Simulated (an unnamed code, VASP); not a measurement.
# The cost of calculations on RhAu3As2

The system is a crystal of composition RhAu3As2. A relaxation of cell and atoms at the r²SCAN+rVV10 level (6 atoms, 6×6×4 k mesh) needed 40 min in VASP, with 1 MPI rank on an AMD EPYC (Zen 5).

Starting cell: 6 atoms, space group P-6m2, edges of 4.635, 4.635 and 5.631 Å, angles of 90°, 90° and 120°, 17.46 Å³ per atom. Relaxation of cell and atoms, computed with VASP 6.6.1. Settings: plane waves to 550 eV with PAW (As, Au, Rh_pv); a 6×6×4 k mesh; no spin polarisation. r²SCAN+rVV10 took 40 min with 1 MPI rank on an AMD EPYC (Zen 5). Result: relaxed volume 17.89 Å³/atom, no gap.

The time of r²SCAN+rVV10 includes a first relaxation with PBE, which took 7.6 min.

Starting cell: 6 atoms, space group P-6m2, edges of 4.295, 4.295 and 8.026 Å, angles of 90°, 90° and 120°, 21.37 Å³ per atom. Relaxation of cell and atoms, computed with the unnamed code. Settings: plane waves to 420 eV with PAW; a 6×6×4 k mesh; no spin polarisation; PBEsol. Result: relaxed volume 17.46 Å³/atom, no gap.

Each step of the r²SCAN+rVV10 run was launched with `mpirun -np 1 vasp_std > vasp.out`.

Each time is the wall time of a single run on a shared host, where other jobs can slow it. The unnamed code was a development build of December 2026. The results hold for the settings shown, and need not be converged.
